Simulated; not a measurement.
# The cost of calculations on C2H9NSSi

C2H9NSSi (SMILES CNCS[SiH3]) has 14 atoms, and is taken here as neutral and with spin multiplicity 1. A run at the CCSD(T)/def2-TZVPP level (303 basis functions) took 7.1 min, on 4 threads of an Intel Xeon Platinum 8488C (Sapphire Rapids).

Neighbour distances include: Si–S 2.12 Å, C–S 1.88 Å, C–N 1.41 to 1.45 Å, Si–H 1.48 to 1.49 Å. Single points, run with an electronic-structure code. Hardware for each run: 4 threads of an Intel Xeon Platinum 8488C (Sapphire Rapids).

| Method | Basis | Energy (hartree) | Correlation energy (hartree) | HOMO–LUMO gap (eV) | Dipole (D) | Wall time | Notes |
| --- | --- | --- | --- | --- | --- | --- | --- |
| PBE-D4 | def2-TZVPP (303 functions) | −823.64985 | – | 4.80 | 1.29 | 2.4 s | also forces |
| r²SCAN-D4 | def2-TZVPP (303 functions) | −824.01157 | – | 5.37 | 1.29 | 3.7 s | also forces |
| PBE0-D4 | def2-TZVPP (303 functions) | −823.72976 | – | 6.94 | – | 3.0 s |  |
| ωB97M-V | def2-TZVPP (303 functions) | −824.02321 | – | 10.84 | 1.00 | 9.5 s | also forces |
| ωB97X-V | def2-TZVPP (303 functions) | −824.00012 | – | 11.27 | – | 7.0 s |  |
| B2PLYP | def2-TZVPP (303 functions) | −823.77173 | – | – | – | 6.0 s | 13 frozen orbitals |
| MP2 | def2-QZVPP (581 functions) | −822.92834 | −0.93294 | – | – | 26 s | 13 frozen orbitals |
| CCSD(T) | def2-TZVPP (303 functions) | −822.94014 | −0.97164 | – | – | 7.1 min | 13 frozen orbitals |

With matching settings and hardware, r²SCAN-D4/def2-TZVPP took about 1.6 times as long as PBE-D4/def2-TZVPP, and ωB97M-V/def2-TZVPP about 4.0 times. No ratio to PBE-D4/def2-TZVPP is drawn for the other higher levels, since the runs differ in settings.

The CCSD(T)/def2-TZVPP run was launched with `dft run in.yaml --threads 4 --pin off --events-out ev --progress --plain --max-ram 10444MiB`.

Times are wall-clock times, each measured once on a host shared with other jobs, which makes it rough. The program was a development build of December 2026, and later builds may differ in speed. Unless noted, its times include a search for a lower state from other starts. Results belong to these settings; their convergence is not shown here.
